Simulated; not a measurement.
MgB12: results and run times by method

The system is a crystal of composition MgB12. A run at the r²SCAN level (13 atoms, 8×8×8 k mesh) finished in 33 s, on 1 thread of an Intel Xeon 6975P-C (Granite Rapids). Every run below took under a minute.

Cell: 13 atoms, space group Fm-3m, edges of 5.257 Å, angles of 60°, 7.90 Å³ per atom. Single points with forces, stress, bands on a path, DOS, populations and fields on a grid, run with an electronic-structure code. Settings: an 8×8×8 k mesh; no spin polarisation. Hardware for each run: 1 thread of an Intel Xeon 6975P-C (Granite Rapids).

Method  Basis        Gap (eV)  Pressure (GPa)  Largest force (eV/Å)  Wall time
PBE     PAW, 420 eV  0.43      0.0             0.005                 19 s
r²SCAN  PAW, 500 eV  0.56      −1.1            0.007                 33 s

No cost ratio is given, since the runs differ in settings.

The r²SCAN run was launched with:
    dft run input.yaml --threads 1 --pin off --max-ram 2560MiB --backend cpu --events-out ev --progress --plain --runs-dir out

Each time is the wall time of a single run on a host shared with other jobs, which makes it rough. The times of the program are those of a development build of December 2026. Gaps are read on the k mesh, which can miss the band edges. The results hold for the settings shown, and need not be converged.
